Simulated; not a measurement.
# GeSiH3F3 at 6 levels of theory: results, times and hardware

GeSiH3F3 (SMILES F[Si](F)(F)[GeH3]) has 8 atoms, and is taken here as neutral and with spin multiplicity 3, which need not be its ground state. A run at the CCSD(T)/def2-SVP level (107 basis functions) finished in 5.9 min, on 1 thread of an Intel Xeon 6975P-C (Granite Rapids). Every run below took under ten minutes.

Neighbour distances: Ge–Si 2.36 Å, Si–F 1.58 Å, Ge–H 1.53 Å. Single points, computed with an electronic-structure code. Settings: unrestricted. Each one ran with 1 thread of an Intel Xeon 6975P-C (Granite Rapids).

| Method | Basis | Energy (hartree) | Correlation energy (hartree) | Wall time | Notes |
| --- | --- | --- | --- | --- | --- |
| PBE | def2-SVP (107 functions) | −2666.41536 | – | 77 s |  |
| revPBE | def2-SVP (107 functions) | −2666.83782 | – | 63 s |  |
| HF | def2-SVP (107 functions) | −2663.68156 | – | 2.1 min |  |
| B3LYP | 6-31G* (105 functions) | −2667.50823 | – | 3.3 min |  |
| MP2 | def2-SVP (107 functions) | −2664.55086 | −0.86930 | 61 s | 17 frozen orbitals |
| CCSD(T) | def2-SVP (107 functions) | −2664.59056 | −0.90900 | 5.9 min | 17 frozen orbitals |

No ratio to PBE/def2-SVP is drawn for B3LYP/6-31G*, MP2/def2-SVP or CCSD(T)/def2-SVP, because of different settings or searches for a lower state. MP2/def2-SVP gives 96 % of the correlation energy of CCSD(T)/def2-SVP.

The CCSD(T)/def2-SVP run was launched with `dft run job.yaml --threads 1 --pin off --max-ram 2610MiB --events-out events.jsonl --progress --plain --runs-dir runs`.

Times are wall-clock times, each measured once on a host shared with other jobs, which makes it rough. The program was a development build of December 2026, and later builds may differ in speed. Unless noted, its times include a search for a lower state from other starts. Results belong to these settings; their convergence is not shown here.
